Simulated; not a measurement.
# What PBE and CCSD(T) cost for BH4SO

BH4SO has 7 atoms, and is taken here with a charge of +1 and with spin multiplicity 1. A run at the CCSD(T)/def2-TZVPP level (160 basis functions) took 13 s, on 2 threads of an Intel Xeon Platinum 8259CL (Cascade Lake). Every run below took under a minute.

Neighbour distances include: B–S 1.98 Å, B–O 1.30 Å, S–H 1.35 Å, O–H 0.96 Å. Single points, computed with an electronic-structure code. Settings: def2-TZVPP (160 functions). Each one ran with 2 threads of an Intel Xeon Platinum 8259CL (Cascade Lake).

| Method | Energy (hartree) | Correlation energy (hartree) | HOMO–LUMO gap (eV) | Wall time | Notes |
| --- | --- | --- | --- | --- | --- |
| PBE-D4 | −500.19159 | – | – | 1.2 s |  |
| r²SCAN-D4 | −500.40347 | – | – | 2.3 s |  |
| B3LYP-D4 | −500.51709 | – | – | 1.8 s |  |
| PBE0-D4 | −500.23071 | – | 8.46 | 1.6 s |  |
| ωB97M-V | −500.41978 | – | – | 4.2 s |  |
| CCSD(T) | −499.81557 | −0.56762 | – | 13 s | 7 frozen orbitals |

At the same numerical settings on the same kind of machine, r²SCAN-D4 took about 1.8 times as long as PBE-D4, ωB97M-V about 3.4 times and CCSD(T) about 10 times.

The CCSD(T) run was launched with `dft run in.yaml --threads 2 --pin off --events-out ev --progress --plain --max-ram 4352MiB`.

Each time is the wall time of a single run on a host shared with other jobs, which makes it rough. The times of the program are those of a development build of December 2026. Unless noted, its times include a search for a lower state from other starts. The results hold for the settings shown, and need not be converged.
